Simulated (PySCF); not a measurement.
# What X3LYP and PBE0 cost for C6H7FN2Si

C6H7FN2Si (SMILES N#Cc1cn(CF)cc1[SiH3]) has 17 atoms, and is taken here as neutral and with spin multiplicity 1. An NMR calculation at the PBE0/6-31G* level (158 basis functions) needed 24 s in PySCF, on 1 thread of an Arm Neoverse V2.

Neighbour distances include: Si–C 1.88 Å, C–F 1.38 Å, C–N 1.15 to 1.42 Å, C–C 1.37 to 1.43 Å. NMR calculation with field gradients, run with PySCF 2.14.0 (with in-house routines). Settings: 6-31G* (158 functions); density fitting. PBE0 took 24 s on 1 thread of an Arm Neoverse V2. Result: mean C shielding 88.0 ppm, mean H shielding 26.73 ppm, HOMO–LUMO gap 6.53 eV.

Another geometry was used too. Neighbour distances include: Si–C 1.87 Å, C–F 1.36 Å, C–N 1.15 to 1.43 Å, C–C 1.37 to 1.45 Å. NMR calculation, run with PySCF 2.14.0 (with in-house routines). Settings: 6-31G* (158 functions); density fitting. X3LYP took 21 s on 1 thread of an Arm Neoverse V2. Result: mean C shielding 83.9 ppm, mean H shielding 26.95 ppm, HOMO–LUMO gap 6.28 eV.

Times are wall-clock times, each measured once on a shared host, where other jobs can slow it. Results belong to these settings; their convergence is not shown here.
